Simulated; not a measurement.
# The cost of calculations on In3H3S3Br6

In3H3S3Br6 has 15 atoms, and is taken here as neutral and with spin multiplicity 1. A run at the RPA@PBE/def2-TZVP level (567 basis functions) finished in 12 s, on one NVIDIA H100 GPU and 2 threads of an AMD EPYC 7R13 (Zen 3), building on an earlier run.

Neighbour distances: In–Br 2.49 to 2.51 Å, In–S 2.58 to 2.61 Å, S–H 1.37 Å. Single points, run with an electronic-structure code. Settings: no search from other starts.

| Method | Basis | Energy (hartree) | Correlation energy (hartree) | HOMO–LUMO gap (eV) | Dipole (D) | Wall time | Hardware | Notes |
| --- | --- | --- | --- | --- | --- | --- | --- | --- |
| PBE-D4 | def2-TZVP (567 functions) | −17209.49202 | – | 3.19 | 1.61 | 6.5 s | 1 × NVIDIA H100 + 2 threads, AMD EPYC 7R13 (Zen 3) | density fitting; core potential; started from an earlier run; also forces |
| r²SCAN-D4 | def2-TZVP (567 functions) | −17212.35828 | – | 3.67 | – | 7.0 s | 1 × NVIDIA H100 + 2 threads, AMD EPYC 7R13 (Zen 3) | density fitting; core potential; started from an earlier run |
| HF | STO-3G (219 functions) | −33498.69688 | – | 12.97 | – | 21 s | 2 threads, AMD EPYC 7R13 (Zen 3) |  |
| B3LYP-D4 | def2-TZVP (567 functions) | −17212.75141 | – | 4.68 | – | 6.0 s | 1 × NVIDIA H100 + 2 threads, AMD EPYC 7R13 (Zen 3) | density fitting; core potential; started from an earlier run |
| PBE0-D4 | def2-TZVP (567 functions) | −17210.12482 | – | 5.22 | 1.66 | 9.5 s | 1 × NVIDIA H100 + 2 threads, AMD EPYC 7R13 (Zen 3) | density fitting; core potential; started from an earlier run; also forces |
| MP2 | def2-TZVP (567 functions) | −17200.06129 | −3.00585 | – | – | 10 s | 1 × NVIDIA H100 + 2 threads, AMD EPYC 7R13 (Zen 3) | 81 frozen orbitals; core potential; started from an earlier run |
| RPA@PBE | def2-TZVP (567 functions) | −17201.29487 | −4.45348 | – | – | 12 s | 1 × NVIDIA H100 + 2 threads, AMD EPYC 7R13 (Zen 3) | 81 frozen orbitals; core potential; started from an earlier run |

No ratio to PBE-D4/def2-TZVP is drawn for the higher levels, because of different settings or a start from an earlier run.

Another geometry was used too. Neighbour distances: In–Br 2.62 to 2.64 Å, In–S 2.71 to 2.74 Å, S–H 1.43 to 1.44 Å. The geometry need not be a minimum. Single point with forces, run with an electronic-structure code. Settings: def2-mTZVPP (420 functions); no search from other starts; density fitting; core potential. B2GP-PLYP (81 frozen orbitals) took 20 s on one NVIDIA H100 GPU and 2 threads of an AMD EPYC 7R13 (Zen 3). Result: energy −17207.42112 hartree.

The RPA@PBE/def2-TZVP run was launched with `dft run in.yaml --threads 2 --pin off --events-out ev --progress --plain --max-ram 32768MiB --backend cuda --devices 0, --max-vram 18GiB`.

Each time is the wall time of a single run on a host shared with other jobs, which makes it rough. Other jobs may have used the GPU too. The program was a development build of December 2026, and later builds may differ in speed. Results belong to these settings; their convergence is not shown here.
